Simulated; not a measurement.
# How long does CCSD(T) take for C4H6Cl2O?

C4H6Cl2O (SMILES CC(C=O)C(Cl)Cl) has 13 atoms, and is taken here as neutral and with spin multiplicity 1. A run at the CCSD(T)/def2-SVP level (136 basis functions) took 22 s, on 4 threads of an Arm Neoverse V1. Every run below took under a minute.

Neighbour distances: C–Cl 1.79 Å, C–O 1.20 Å, C–C 1.52 to 1.53 Å, C–H 1.10 to 1.13 Å. Single points, run with an electronic-structure code. Hardware for each run: 4 threads of an Arm Neoverse V1.
- MP2 (def2-TZVPP, 323 functions; 15 frozen orbitals): 8.7 s; energy −1150.20703 hartree, correlation energy −1.28193 hartree
- CCSD(T) (def2-SVP, 136 functions; 15 frozen orbitals): 22 s; energy −1149.44613 hartree, correlation energy −1.10034 hartree

No cost ratio is given, since the runs differ in settings.

Another geometry was used too. Neighbour distances: C–Cl 1.78 Å, C–O 1.20 Å, C–C 1.52 to 1.53 Å, C–H 1.09 to 1.11 Å. Single point, computed with an electronic-structure code. Settings: def2-SVP (136 functions); no search from other starts. r²SCAN-D4 took 1.9 s on 4 threads of an Arm Neoverse V1. Result: energy −1151.00067 hartree.

The CCSD(T)/def2-SVP run was launched with `dft run input.yaml --threads 4 --pin off --max-ram 7830MiB --events-out events.jsonl --progress --plain --runs-dir runs`.

Each time is the wall time of a single run on a shared host, where other jobs can slow it. The program was a development build of December 2026, and later builds may differ in speed. Unless noted, its times include a search for a lower state from other starts. Results belong to these settings; their convergence is not shown here.
